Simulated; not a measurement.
# The cost of calculations on Si2H5SF

Si2H5SF has 9 atoms, and is taken here with a charge of +1 and with spin multiplicity 2. A run at the ωB97X-V/aug-cc-pVTZ level (311 basis functions) needed 70 s, on 2 threads of an Intel Xeon at 2.8 GHz.

Neighbour distances include: Si–S 2.16 Å, Si–Si 2.28 Å, Si–F 1.59 Å, S–H 1.36 Å. The geometry need not be a minimum. Single point with forces, computed with an electronic-structure code. Settings: aug-cc-pVTZ (311 functions); unrestricted. ωB97X-V took 70 s on 2 threads of an Intel Xeon at 2.8 GHz. Result: energy −1079.60520 hartree.

Another geometry was used too. Neighbour distances include: Si–S 2.09 Å, Si–Si 2.29 Å, Si–F 1.59 Å, S–H 1.35 Å. The geometry need not be a minimum. Single point, computed with an electronic-structure code. Settings: 6-31++G** (114 functions); unrestricted. PBE took 7.0 s on 2 threads of an Intel Xeon at 2.8 GHz. Result: energy −1079.12294 hartree.

The ωB97X-V/aug-cc-pVTZ run was launched with `dft run in.yaml --threads 2 --pin off --events-out ev --progress --plain --max-ram 4352MiB`.

Each time is the wall time of a single run on a shared host, where other jobs can slow it. The times of the program are those of a development build of December 2026. Unless noted, its times include a search for a lower state from other starts. Results belong to these settings; their convergence is not shown here.
